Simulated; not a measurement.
# The cost of calculations on CH3BFS

CH3BFS (SMILES [CH2]B(F)S) has 7 atoms, and is taken here as neutral and with spin multiplicity 2. A run at the CCSD(T)/def2-SVP level (75 basis functions) took 21 s, on 1 thread of an Intel Xeon at 2.5 GHz (Skylake/Cascade Lake).

Neighbour distances include: B–S 1.83 Å, B–F 1.34 Å, B–C 1.53 Å, S–H 1.35 Å. Single points, computed with an electronic-structure code. Settings: unrestricted. Each one ran with 1 thread of an Intel Xeon at 2.5 GHz (Skylake/Cascade Lake).

| Method | Basis | Energy (hartree) | Correlation energy (hartree) | Dipole (D) | Wall time | Notes |
| --- | --- | --- | --- | --- | --- | --- |
| PBE0 | def2-TZVPD (187 functions) | −562.59789 | – | 2.29 | 23 s | also forces |
| MP2 | def2-TZVPP (177 functions) | −562.07178 | −0.65947 | – | 14 s | 8 frozen orbitals |
| CCSD(T) | def2-SVP (75 functions) | −561.64006 | −0.56170 | – | 21 s | 8 frozen orbitals |

No ratio to PBE0/def2-TZVPD is drawn for MP2/def2-TZVPP or CCSD(T)/def2-SVP, since the runs differ in settings.

Another geometry was used too. Neighbour distances include: B–S 1.83 Å, B–F 1.33 Å, B–C 1.49 Å, S–H 1.33 Å. Single point, computed with an electronic-structure code. Settings: def2-SVP (75 functions); unrestricted; no search from other starts. r²SCAN-D4 took 5.1 s on 1 thread of an Intel Xeon at 2.5 GHz (Skylake/Cascade Lake). Result: energy −562.47840 hartree.

The CCSD(T)/def2-SVP run was launched with `dft run input.yaml --threads 1 --pin off --max-ram 2610MiB --events-out events.jsonl --progress --plain --runs-dir runs`.

Times are wall-clock times, each measured once on a host shared with other jobs, which makes it rough. The times of the program are those of a development build of December 2026. Unless noted, its times include a search for a lower state from other starts. Results belong to these settings; their convergence is not shown here.
